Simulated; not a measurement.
# What LDA and CCSD(T) cost for CH4OSeSn

CH4OSeSn (SMILES [Se]=C[O][SnH3]) has 8 atoms, and is taken here as neutral and with spin multiplicity 1. A run at the CCSD(T)/def2-TZVPP level (216 basis functions) finished in 45 s, on 4 threads of an Intel Xeon 6975P-C (Granite Rapids).

Neighbour distances include: Sn–O 2.02 Å, C–Se 1.77 Å, C–O 1.30 Å, Sn–H 1.69 to 1.70 Å. Single points, computed with an electronic-structure code. Settings: core potential. Each run used 4 threads of an Intel Xeon 6975P-C (Granite Rapids).

| Method | Basis | Energy (hartree) | Correlation energy (hartree) | HOMO–LUMO gap (eV) | Dipole (D) | Wall time | Notes |
| --- | --- | --- | --- | --- | --- | --- | --- |
| LDA | def2-TZVPP (216 functions) | −2726.93418 | – | 2.45 | – | 0.75 s |  |
| revPBE-D4 | def2-TZVPP (216 functions) | −2731.43709 | – | 2.52 | – | 1.2 s |  |
| B97M-V | def2-TZVPP (216 functions) | −2731.14978 | – | 2.95 | – | 3.8 s |  |
| r²SCAN-D4 | def2-TZVPP (216 functions) | −2731.61558 | – | 2.81 | 5.81 | 2.4 s | also forces |
| BHLYP-D4 | def2-TZVPP (216 functions) | −2731.46085 | – | 6.20 | – | 1.9 s |  |
| HSE06-D4 | def2-TZVPP (216 functions) | −2731.19444 | – | 3.67 | – | 1.8 s |  |
| PBE0-D4 | def2-TZVPP (216 functions) | −2731.19895 | – | 4.44 | – | 1.6 s |  |
| B2PLYP | def2-TZVPP (216 functions) | −2730.93138 | – | – | – | 3.1 s | 15 frozen orbitals |
| MP2 | def2-QZVPP (405 functions) | −2729.85905 | −1.53920 | – | – | 11 s | 15 frozen orbitals |
| RPA@PBE | def2-TZVPP (216 functions) | −2729.70708 | −1.51600 | – | – | 2.9 s | 15 frozen orbitals |
| CCSD(T) | def2-TZVPP (216 functions) | −2729.31263 | −1.04801 | – | – | 45 s | 15 frozen orbitals |

At the same numerical settings on the same kind of machine, B2PLYP/def2-TZVPP took about 2.6 times as long as revPBE-D4/def2-TZVPP, RPA@PBE/def2-TZVPP about 2.4 times and CCSD(T)/def2-TZVPP about 37 times. No ratio to revPBE-D4/def2-TZVPP is drawn for r²SCAN-D4/def2-TZVPP or MP2/def2-QZVPP, since the runs differ in settings.

The CCSD(T)/def2-TZVPP run was launched with `dft run in.yaml --threads 4 --pin off --events-out ev --progress --plain --max-ram 10444MiB`.

Times are wall-clock times, each measured once on a shared host, where other jobs can slow it. The program was a development build of December 2026, and later builds may differ in speed. Unless noted, its times include a search for a lower state from other starts. The results hold for the settings shown, and need not be converged.
